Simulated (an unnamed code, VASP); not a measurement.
# LaRhAs: results and run times by method

The system is a crystal of composition LaRhAs. A run at the HSE06 level (6 atoms, 3×3×3 k mesh) needed 59 min in VASP, with 1 MPI rank on an AMD EPYC 7R13 (Zen 3).

Starting cell: 6 atoms, space group I4_1md, edges of 8.040 Å, angles of 149.8°, 149.8° and 43.2°, 21.84 Å³ per atom. Relaxation of cell and atoms, run with the unnamed code. Settings: plane waves to 500 eV with PAW (an earlier set); an 8×8×8 k mesh; no spin polarisation; r²SCAN. Result: relaxed volume 22.04 Å³/atom, no gap.

Another cell: 6 atoms, space group I4_1md, edges of 4.241, 4.241 and 8.143 Å, angles of 74.9°, 74.9° and 90°, 22.69 Å³ per atom. Single point with forces, stress and fields on a grid, computed with VASP 6.6.1. Settings: plane waves to 400 eV with PAW (As, La, Rh_pv); a 3×3×3 k mesh; no spin polarisation. HSE06 took 59 min with 1 MPI rank on an AMD EPYC 7R13 (Zen 3). Result: no gap, pressure −5.1 GPa, largest force 0.287 eV/Å.

The time of HSE06 includes a first step with PBE, which took 27 s.

Each step of the HSE06 run was launched with `mpirun -np 1 vasp_std > vasp.out`.

Times are wall-clock times, each measured once on a host shared with other jobs, which makes it rough. The unnamed code was a development build of December 2026. The 3×3×3 mesh is coarse, and a denser one would cost more. The results hold for the settings shown, and need not be converged.
